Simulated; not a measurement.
# Timings for C10H12O2Zr: PBE, PBE0 and more

C10H12O2Zr has 25 atoms, and is taken here with a charge of +1 and with spin multiplicity 2. A run at the PBE0-D4/def2-SVP level (259 basis functions) needed 51 s, on 4 threads of an Arm Neoverse V1. Every run below took under five minutes.

Neighbour distances include: Zr–O 2.00 Å, Zr–C 2.55 to 2.57 Å, C–C 1.42 to 1.43 Å, O–H 0.96 Å. Single points, computed with an electronic-structure code. Settings: def2-SVP (259 functions); unrestricted; no search from other starts; core potential. Hardware for each run: 4 threads of an Arm Neoverse V1.
- PBE-D4 (started from an earlier run): 18 s; energy −584.65899 hartree
- BHLYP-D4 (started from an earlier run): 78 s; energy −584.86610 hartree
- PBE0-D4: 51 s; energy −584.66272 hartree

No ratio to PBE-D4 is drawn for BHLYP-D4 or PBE0-D4, because of different settings or a start from an earlier run.

The PBE0-D4 run was launched with `dft run in.yaml --threads 4 --pin off --events-out ev --progress --plain --max-ram 6963MiB`.

Each time is the wall time of a single run on a host shared with other jobs, which makes it rough. The times of the program are those of a development build of December 2026. The results hold for the settings shown, and need not be converged.
